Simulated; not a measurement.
# What HF and r²SCAN cost for CH4Si2

CH4Si2 (SMILES [SiH2]=[C][SiH2+]) has 7 atoms, and is taken here with a charge of +1 and with spin multiplicity 2. A run at the r²SCAN-D4/def2-SVP level (70 basis functions) finished in 0.87 s, on 2 threads of an Intel Xeon 6975P-C (Granite Rapids).

Neighbour distances: Si–C 1.77 Å, Si–H 1.45 Å. Single points, run with an electronic-structure code. Settings: unrestricted. Each run used 2 threads of an Intel Xeon 6975P-C (Granite Rapids).
- r²SCAN-D4 (def2-SVP, 70 functions; no search from other starts): 0.87 s; energy −618.79043 hartree
- HF (STO-3G, 27 functions): 0.22 s; energy −610.61305 hartree

No ratio is drawn from the two times, since the runs differ in settings. ⟨S²⟩ of the unrestricted determinant reaches 1.05, against 0.75 for a pure spin state.

The r²SCAN-D4/def2-SVP run was launched with `dft run input.yaml --threads 2 --pin off --max-ram 4350MiB --events-out events.jsonl --progress --plain --runs-dir runs`.

Each time is the wall time of a single run on a shared host, where other jobs can slow it. The times of the program are those of a development build of December 2026. Unless noted, its times include a search for a lower state from other starts. Results belong to these settings; their convergence is not shown here.
